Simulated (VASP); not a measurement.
# TmN at 2 levels of theory: results, times and hardware

The system is a crystal of composition TmN. A run at the r²SCAN level (2 atoms, 12×12×12 k mesh) finished in 25 min in VASP, with 1 MPI rank on an Intel Xeon.

Cell: 2 atoms, space group F-43m, edges of 3.665 Å, angles of 60°, 17.41 Å³ per atom. Single points, run with VASP 6.6.1. Settings: a 12×12×12 k mesh.
- PBE (plane waves to 600 eV with PAW (N, Tm); no spin polarisation): 2.1 min with 1 MPI rank on an AMD EPYC (Zen 5); no gap, pressure −0.3 GPa
- r²SCAN (plane waves to 800 eV with PAW (N, Tm); spin-polarised; also populations): 25 min with 1 MPI rank on an Intel Xeon; no gap, pressure −1.9 GPa, net moment 2.00 μB

No cost ratio is given, since the runs differ in hardware and settings. The time of r²SCAN includes a first step with PBE, which took 9.9 min.

Each step of the r²SCAN run was launched with `mpirun -np 1 vasp_std > vasp.out`.

Each time is the wall time of a single run on a host shared with other jobs, which makes it rough. Some runs may not have reached the lowest state. The results hold for the settings shown, and need not be converged.
